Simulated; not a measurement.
# What PBE0 and CCSD(T) cost for C3H2SZn

C3H2SZn has 7 atoms, and is taken here as neutral and with spin multiplicity 1. A run at the CCSD(T)/def2-SVP level (101 basis functions) took 24 s, on 2 threads of an Intel Xeon at 2.5 GHz (Skylake/Cascade Lake).

Neighbour distances include: Zn–S 2.37 Å, Zn–C 2.06 to 2.36 Å, C–S 1.73 Å, C–C 1.29 to 1.36 Å. Single points, run with an electronic-structure code. Hardware for each run: 2 threads of an Intel Xeon at 2.5 GHz (Skylake/Cascade Lake).
- PBE0 (def2-TZVPD, 226 functions; also forces): 20 s; energy −2292.54154 hartree, HOMO–LUMO gap 3.37 eV, dipole 1.96 D
- MP2 (def2-TZVPP, 227 functions; 13 frozen orbitals): 25 s; energy −2291.51991 hartree, correlation energy −1.48225 hartree
- CCSD(T) (def2-SVP, 101 functions; 13 frozen orbitals): 24 s; energy −2290.45673 hartree, correlation energy −0.93217 hartree

No ratio to PBE0/def2-TZVPD is drawn for MP2/def2-TZVPP or CCSD(T)/def2-SVP, since the runs differ in settings.

The CCSD(T)/def2-SVP run was launched with `dft run input.yaml --threads 2 --pin off --max-ram 4350MiB --events-out events.jsonl --progress --plain --runs-dir runs`.

Each time is the wall time of a single run on a shared host, where other jobs can slow it. The program was a development build of December 2026, and later builds may differ in speed. Unless noted, its times include a search for a lower state from other starts. Results belong to these settings; their convergence is not shown here.
